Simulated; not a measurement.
# What PBE and r²SCAN cost for FeP

The system is a crystal of composition FeP. A relaxation of cell and atoms at the r²SCAN level (2 atoms, 15×15×15 k mesh) took 64 s, on 2 threads of an Arm Neoverse V1.

Starting cell: 2 atoms, space group Fm-3m, edges of 3.152 Å, angles of 60°, 11.07 Å³ per atom. Relaxations of cell and atoms, run with an electronic-structure code. Settings: a 15×15×15 k mesh; spin-polarised.

| Method | Basis | Relaxed volume (Å³/atom) | Gap (eV) | Net moment (μB) | Wall time | Hardware | Notes |
| --- | --- | --- | --- | --- | --- | --- | --- |
| PBE | PAW, 420 eV | 12.99 | none | 1.88 | 60 s | 1 thread, Arm Neoverse V1 |  |
| r²SCAN | PAW, 500 eV | 13.84 | none | 2.91 | 64 s | 2 threads, Arm Neoverse V1 | also fields on a grid |

No ratio is drawn from the two times, since the runs differ in hardware and settings.

The r²SCAN run was launched with `dft run input.yaml --threads 2 --pin off --max-ram 7168MiB --backend cpu --events-out ev --progress --plain --runs-dir out`.

Each time is the wall time of a single run on a host shared with other jobs, which makes it rough. The program was a development build of December 2026, and later builds may differ in speed. With spin, its times can include a search for a lower state. Results belong to these settings; their convergence is not shown here.
